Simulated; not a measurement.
What PBE and B3LYP cost for C24H12

C24H12 has 36 atoms, and is taken here with a charge of +2 and with spin multiplicity 1. A run at the B3LYP/def2-TZVP level (816 basis functions) finished in 4.2 min, on 8 threads of an Arm Neoverse V2.

Neighbour distances: C–C 1.37 to 1.46 Å, C–H 1.09 Å. Single points, run with an electronic-structure code. Settings: def2-TZVP (816 functions). Each one ran with 8 threads of an Arm Neoverse V2.

Method   Energy (hartree)  Wall time
PBE      −920.39236        72 s
HF       −915.62493        5.8 min
B3LYP    −921.54929        4.2 min
PBE0     −920.45653        11 min
ωB97X-V  −921.27736        8.1 min

At the same numerical settings on the same kind of machine, PBE0 took about 9.3 times as long as PBE.

The B3LYP run was launched with:
    dft run input.yaml --threads 8 --pin off --max-ram 20480MiB --backend cpu --events-out ev --progress --plain --runs-dir out

Times are wall-clock times, each measured once on a shared host, where other jobs can slow it. The times of the program are those of a development build of December 2026. Unless noted, its times include a search for a lower state from other starts. Results belong to these settings; their convergence is not shown here.
